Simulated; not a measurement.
# Timings for NbS2: PBE, CCSD(T) and more

NbS2 has 3 atoms, and is taken here with a charge of −1 and with spin multiplicity 1. A run at the CCSD(T)/def2-TZVPPD level (158 basis functions) needed 21 s, on 4 threads of an Arm Neoverse N1, building on an earlier run. Every run below took under a minute.

Neighbour distances: Nb–S 2.18 Å. Single points, run with an electronic-structure code. Settings: no search from other starts; core potential; started from an earlier run. Each one ran with 4 threads of an Arm Neoverse N1.

| Method | Basis | Energy (hartree) | Correlation energy (hartree) | HOMO–LUMO gap (eV) | Wall time | Notes |
| --- | --- | --- | --- | --- | --- | --- |
| PBE-D4 | def2-TZVPD (132 functions) | −853.19570 | – | 0.41 | 2.3 s |  |
| revPBE-D4 | def2-TZVPD (132 functions) | −853.42101 | – | 0.42 | 1.6 s |  |
| r²SCAN-D4 | def2-TZVPD (132 functions) | −853.47303 | – | 0.66 | 4.1 s |  |
| HF | def2-TZVPD (132 functions) | −851.52380 | – | 6.89 | 2.4 s |  |
| BHLYP-D4 | def2-TZVPD (132 functions) | −853.37544 | – | 3.79 | 2.8 s |  |
| LC-ωPBE | def2-TZVPD (132 functions) | −853.23632 | – | 6.47 | 2.5 s |  |
| PBE0-D4 | def2-TZVPD (132 functions) | −853.20533 | – | 2.11 | 2.3 s |  |
| MP2 | def2-TZVPD (132 functions) | −852.27612 | −0.75230 | – | 2.0 s | 10 frozen orbitals |
| RPA@PBE | def2-TZVPD (132 functions) | −852.60223 | −1.13649 | – | 5.5 s | 10 frozen orbitals |
| CCSD(T) | def2-TZVPPD (158 functions) | −852.39928 | −0.87264 | – | 21 s | 10 frozen orbitals |

No ratio to PBE-D4/def2-TZVPD is drawn for the higher levels, because of different settings or a start from an earlier run. The highest filled level lies above zero in at least one run, where the extra charge is then held only by the finite basis.

The CCSD(T)/def2-TZVPPD run was launched with `dft run in.yaml --threads 4 --pin off --events-out ev --progress --plain --max-ram 3916MiB`.

Times are wall-clock times, each measured once on a shared host, where other jobs can slow it. The program was a development build of December 2026, and later builds may differ in speed. Results belong to these settings; their convergence is not shown here.
